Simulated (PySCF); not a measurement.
# C8H14BN: results and run times by method

C8H14BN (SMILES [BH3-][NH2+]c1ccccc1CC) has 24 atoms, and is taken here as neutral and with spin multiplicity 1. A run at the B3LYP/def2-SVP level (210 basis functions) took 32 s in PySCF, on 1 thread of an Arm Neoverse N1. Every run below took under five minutes.

Neighbour distances include: C–N 1.43 Å, B–N 1.68 Å, C–C 1.38 to 1.53 Å, N–H 1.01 Å. Single points, computed with PySCF 2.14.0 (with in-house routines). Settings: density fitting. Each run used 1 thread of an Arm Neoverse N1.

| Method | Basis | Energy (hartree) | HOMO–LUMO gap (eV) | Dipole (D) | Wall time | Notes |
| --- | --- | --- | --- | --- | --- | --- |
| TPSS | 6-31+G* (208 functions) | −392.95993 | 4.91 | 4.91 | 91 s |  |
| B3LYP | def2-SVP (210 functions) | −392.61936 | 6.41 | 5.94 | 32 s | continuum solvent, dichloromethane |

No cost ratio is given, since the runs differ in settings.

Times are wall-clock times, each measured once on a shared host, where other jobs can slow it. Results belong to these settings; their convergence is not shown here.
